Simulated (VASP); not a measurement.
Timings for CaSiAs2: PBE0 and HSE06

The system is a crystal of composition CaSiAs2. A run at the HSE06 level (4 atoms, 6×6×2 k mesh) needed 34 min in VASP, with 1 MPI rank on an Intel Xeon Platinum 8559C (Emerald Rapids).

Cell: 4 atoms, space group P3m1, edges of 4.095, 4.095 and 7.620 Å, angles of 90°, 90° and 120°, 27.67 Å³ per atom. Single point with forces and stress, computed with VASP 6.6.1. Settings: plane waves to 400 eV with PAW (As, Ca_sv, Si); a 6×6×2 k mesh; no spin polarisation. HSE06 took 34 min with 1 MPI rank on an Intel Xeon Platinum 8559C (Emerald Rapids). Result: no gap, pressure −0.1 GPa, largest force 0.012 eV/Å.

The time of HSE06 includes a first step with PBE, which took 12 s.

Another cell: 4 atoms, space group P3m1, edges of 4.095, 4.095 and 7.609 Å, angles of 90°, 90° and 120°, 27.63 Å³ per atom. Single point with forces and stress, computed with VASP 6.6.1. Settings: plane waves to 400 eV with PAW (As, Ca_sv, Si); a 6×6×2 k mesh; no spin polarisation. PBE0 took 37 min with 1 MPI rank on an Intel Xeon. Result: no gap, pressure −0.2 GPa, largest force 0.097 eV/Å.

The time of PBE0 includes a first step with PBE, which took 23 s.

Each step of the HSE06 run was launched with:
    mpirun -np 1 vasp_std > vasp.out

Times are wall-clock times, each measured once on a shared host, where other jobs can slow it. The results hold for the settings shown, and need not be converged.
